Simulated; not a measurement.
# C10H16: results and run times by method

C10H16 (SMILES C1C2CC3CC1CC(C2)C3) has 26 atoms, and is taken here as neutral and with spin multiplicity 1. A run at the CCSD(T)/def2-TZVPP level (534 basis functions) took 92 s, on one NVIDIA H100 GPU and 4 threads of an AMD EPYC 7R13 (Zen 3). Every run below took under five minutes.

Neighbour distances: C–C 1.53 Å, C–H 1.10 Å. Single points, run with an electronic-structure code. Hardware for each run: one NVIDIA H100 GPU and 4 threads of an AMD EPYC 7R13 (Zen 3).

| Method | Basis | Energy (hartree) | Correlation energy (hartree) | HOMO–LUMO gap (eV) | Wall time | Notes |
| --- | --- | --- | --- | --- | --- | --- |
| BLYP-D4 | def2-TZVPP (534 functions) | −390.68556 | – | 6.45 | 4.7 s |  |
| revPBE-D4 | def2-TZVPP (534 functions) | −390.82900 | – | 6.55 | 6.0 s |  |
| B97M-V | def2-TZVPP (534 functions) | −390.89407 | – | 6.97 | 6.0 s |  |
| r²SCAN-D4 | def2-TZVPP (534 functions) | −390.63633 | – | 7.40 | 4.4 s | also forces |
| HSE06-D4 | def2-TZVPP (534 functions) | −390.39541 | – | 7.79 | 8.0 s |  |
| PBE0-D4 | def2-TZVPP (534 functions) | −390.42189 | – | 8.56 | 4.3 s |  |
| ωB97X-V | def2-TZVPP (534 functions) | −390.78125 | – | 12.73 | 9.0 s |  |
| PBE-QIDH | def2-TZVPP (534 functions) | −390.35337 | – | – | 8.0 s | 10 frozen orbitals |
| MP2 | def2-QZVPP (1050 functions) | −389.97746 | −1.80449 | – | 26 s | 10 frozen orbitals |
| RPA@PBE | def2-TZVPP (534 functions) | −390.84919 | −2.78481 | – | 16 s | 10 frozen orbitals |
| CCSD(T) | def2-TZVPP (534 functions) | −390.01075 | −1.85454 | – | 92 s | 10 frozen orbitals |

No ratio to BLYP-D4/def2-TZVPP is drawn for the higher levels, because of different settings or a GPU on a shared host.

The CCSD(T)/def2-TZVPP run was launched with `dft run in.yaml --threads 4 --pin off --events-out ev --progress --plain --max-ram 66560MiB --backend cuda --devices 0, --max-vram 37GiB`.

Times are wall-clock times, each measured once on a host shared with other jobs, which makes it rough. Other jobs may have used the GPU too. The program was a development build of December 2026, and later builds may differ in speed. Unless noted, its times include a search for a lower state from other starts. The results hold for the settings shown, and need not be converged.
